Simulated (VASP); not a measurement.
# What PBE and r²SCAN cost for NbAl4F3

The system is a crystal of composition NbAl4F3. A run at the r²SCAN level (8 atoms, 12×6×6 k mesh) finished in 18 min in VASP, with 1 MPI rank on an Intel Xeon (Emerald Rapids).

Cell: 8 atoms, space group Amm2, edges of 2.859, 7.607 and 7.607 Å, angles of 58.5°, 90° and 90°, 17.63 Å³ per atom. Single points with forces and stress, run with VASP 6.6.1. Settings: a 12×6×6 k mesh; no spin polarisation.

| Method | Basis | Gap (eV) | Pressure (GPa) | Largest force (eV/Å) | Wall time | Hardware |
| --- | --- | --- | --- | --- | --- | --- |
| PBE | PAW (Al, F, Nb_sv), 600 eV | none | −0.1 | 0.064 | 7.3 min | 1 MPI rank, AMD EPYC (Zen 5) |
| r²SCAN | PAW (Al, F, Nb_sv), 660 eV | 0.02 | −2.3 | 0.368 | 18 min | 1 MPI rank, Intel Xeon (Emerald Rapids) |

No ratio is drawn from the two times, since the runs differ in hardware and settings. The time of r²SCAN includes a first step with PBE, which took 5.9 min.

Each step of the r²SCAN run was launched with `mpirun -np 1 vasp_std > vasp.out`.

Times are wall-clock times, each measured once on a host shared with other jobs, which makes it rough. Gaps are read on the k mesh, which can miss the band edges. Results belong to these settings; their convergence is not shown here.
